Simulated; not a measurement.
# NiN at 3 levels of theory: results, times and hardware

The system is a crystal of composition NiN. A run at the r²SCAN+U level (2 atoms, 8×8×7 k mesh) took 23 s, on 2 threads of an AMD EPYC 9R45 (Zen 5). Every run below took under a minute.

Cell: 2 atoms, space group P-6m2, edges of 2.876, 2.876 and 2.807 Å, angles of 90°, 90° and 120°, 10.06 Å³ per atom. Single points with forces and stress, run with an electronic-structure code. Settings: an 8×8×7 k mesh; spin-polarised.

| Method | Basis | Gap (eV) | Pressure (GPa) | Largest force (eV/Å) | Net moment (μB) | Wall time | Hardware | Notes |
| --- | --- | --- | --- | --- | --- | --- | --- | --- |
| LDA+U | PAW, 420 eV | none | −41.7 | 0.000 | 0.00 | 3.1 s | 2 threads, Arm Neoverse N1 | U = 1 eV on Ni; total moment held; also populations |
| PBE | PAW, 420 eV | none | −27.9 | 0.000 | 0.00 | 5.6 s | 2 threads, Intel Xeon 6975P-C (Granite Rapids) | also populations |
| r²SCAN+U | PAW, 500 eV | none | −2.3 | 1.102 | 1.00 | 23 s | 2 threads, AMD EPYC 9R45 (Zen 5) | U = 7 eV on Ni |

No ratio to PBE is drawn for r²SCAN+U, since the runs differ in hardware and settings.

The r²SCAN+U run was launched with `dft run input.yaml --threads 2 --pin off --max-ram 5632MiB --backend cpu --events-out ev --progress --plain --runs-dir out`.

Times are wall-clock times, each measured once on a host shared with other jobs, which makes it rough. The times of the program are those of a development build of December 2026. With spin, its times can include a search for a lower state. Some runs may not have reached the lowest state. Results belong to these settings; their convergence is not shown here.
